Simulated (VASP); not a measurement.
Hf2NbO2: results and run times by method

The system is a crystal of composition Hf2NbO2. A run at the r²SCAN level (5 atoms, 12×12×12 k mesh) needed 53 min in VASP, with 1 MPI rank on an Intel Xeon Platinum 8559C (Emerald Rapids).

Cell: 5 atoms, space group Immm, edges of 5.708 Å, angles of 149.7°, 133.7° and 56.3°, 13.49 Å³ per atom. Single points with forces and stress, computed with VASP 6.6.1. Settings: a 12×12×12 k mesh; no spin polarisation.

Method  Basis                          Gap (eV)  Pressure (GPa)  Largest force (eV/Å)  Wall time  Hardware
PBE     PAW (Hf_pv, Nb_sv, O), 600 eV  none      −1.7            0.092                 18 min     1 MPI rank, AMD EPYC (Zen 5)
r²SCAN  PAW (Hf_pv, Nb_sv, O), 660 eV  none      −5.5            0.364                 53 min     1 MPI rank, Intel Xeon Platinum 8559C (Emerald Rapids)

No cost ratio is given, since the runs differ in hardware and settings. The time of r²SCAN includes a first step with PBE, which took 11 min.

Each step of the r²SCAN run was launched with:
    mpirun -np 1 vasp_std > vasp.out

Each time is the wall time of a single run on a host shared with other jobs, which makes it rough. The results hold for the settings shown, and need not be converged.
